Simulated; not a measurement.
# How long does CCSD(T) take for C4H6Se?

C4H6Se (SMILES C=CCC=[Se]) has 11 atoms, and is taken here as neutral and with spin multiplicity 1. A run at the CCSD(T)/def2-SVP level (118 basis functions) finished in 18 s, on 2 threads of an Intel Xeon at 2.7 GHz.

Neighbour distances: C–Se 1.76 Å, C–C 1.34 to 1.51 Å, C–H 1.09 to 1.11 Å. Single points, computed with an electronic-structure code. Hardware for each run: 2 threads of an Intel Xeon at 2.7 GHz.

| Method | Basis | Energy (hartree) | Correlation energy (hartree) | Wall time | Notes |
| --- | --- | --- | --- | --- | --- |
| MP2 | def2-TZVPP (256 functions) | −2555.73206 | −0.92360 | 9.3 s | 13 frozen orbitals |
| CCSD(T) | def2-SVP (118 functions) | −2555.18793 | −0.84870 | 18 s | 13 frozen orbitals |

No ratio is drawn from the two times, since the runs differ in settings.

Another geometry was used too. Neighbour distances: C–Se 1.75 Å, C–C 1.32 to 1.50 Å, C–H 1.08 to 1.09 Å. Single point, computed with an electronic-structure code. Settings: def2-SVP (118 functions); no search from other starts. r²SCAN-D4 took 1.9 s on 2 threads of an Intel Xeon at 2.7 GHz. Result: energy −2557.01922 hartree.

The CCSD(T)/def2-SVP run was launched with `dft run input.yaml --threads 2 --pin off --max-ram 4350MiB --events-out events.jsonl --progress --plain --runs-dir runs`.

Times are wall-clock times, each measured once on a host shared with other jobs, which makes it rough. The times of the program are those of a development build of December 2026. Unless noted, its times include a search for a lower state from other starts. Results belong to these settings; their convergence is not shown here.
